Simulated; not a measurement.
# How long does PBE0 take for CH3MgN?

CH3MgN (SMILES C=[N][MgH]) has 6 atoms, and is taken here as neutral and with spin multiplicity 3, which need not be its ground state. A run at the PBE0/def2-TZVPD level (136 basis functions) took 3.3 s, on 2 threads of an Arm Neoverse V2. Every run below took under ten seconds.

Neighbour distances: Mg–N 1.87 Å, C–N 1.24 Å, Mg–H 1.69 Å, C–H 1.11 Å. Single point, computed with an electronic-structure code. Settings: def2-TZVPD (136 functions); unrestricted. PBE0 took 3.3 s on 2 threads of an Arm Neoverse V2. Result: energy −294.42871 hartree.

Another geometry was used too. Neighbour distances: Mg–N 1.88 Å, C–N 1.25 Å, Mg–H 1.69 Å, C–H 1.12 Å. Single point, computed with an electronic-structure code. Settings: def2-SVP (61 functions); unrestricted; no search from other starts. r²SCAN-D4 took 1.4 s on 2 threads of an Arm Neoverse V2. Result: energy −294.39252 hartree.

The PBE0/def2-TZVPD run was launched with `dft run input.yaml --threads 2 --pin off --max-ram 4350MiB --events-out events.jsonl --progress --plain --runs-dir runs`.

Times are wall-clock times, each measured once on a shared host, where other jobs can slow it. The program was a development build of December 2026, and later builds may differ in speed. Unless noted, its times include a search for a lower state from other starts. Results belong to these settings; their convergence is not shown here.
